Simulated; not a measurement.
# C2FO2: results and run times by method

C2FO2 (SMILES O=[C+]C(=O)F) has 5 atoms, and is taken here with a charge of +1 and with spin multiplicity 1. A run at the CCSD(T)/def2-TZVPP level (155 basis functions) finished in 27 s, on 1 thread of an Intel Xeon 6975P-C (Granite Rapids). Every run below took under a minute.

Neighbour distances: C–F 1.29 Å, C–O 1.13 to 1.18 Å, C–C 1.58 Å. Single points, run with an electronic-structure code. Each one ran with 1 thread of an Intel Xeon 6975P-C (Granite Rapids).
- PBE0 (def2-TZVPD, 194 functions; also forces): 3.3 s; energy −325.90199 hartree, HOMO–LUMO gap 6.78 eV
- CCSD(T) (def2-TZVPP, 155 functions; 5 frozen orbitals): 27 s; energy −325.68662 hartree, correlation energy −1.02521 hartree

No cost ratio is given, since the runs differ in settings.

Another geometry was used too. Neighbour distances: C–F 1.28 Å, C–O 1.10 to 1.16 Å, C–C 1.57 Å. Single point, computed with an electronic-structure code. Settings: def2-SVP (70 functions); no search from other starts. r²SCAN-D4 took 0.87 s on 1 thread of an Intel Xeon 6975P-C (Granite Rapids). Result: energy −325.70070 hartree, HOMO–LUMO gap 4.83 eV.

The CCSD(T)/def2-TZVPP run was launched with `dft run input.yaml --threads 1 --pin off --max-ram 2610MiB --events-out events.jsonl --progress --plain --runs-dir runs`.

Times are wall-clock times, each measured once on a host shared with other jobs, which makes it rough. The program was a development build of December 2026, and later builds may differ in speed. Unless noted, its times include a search for a lower state from other starts. Results belong to these settings; their convergence is not shown here.
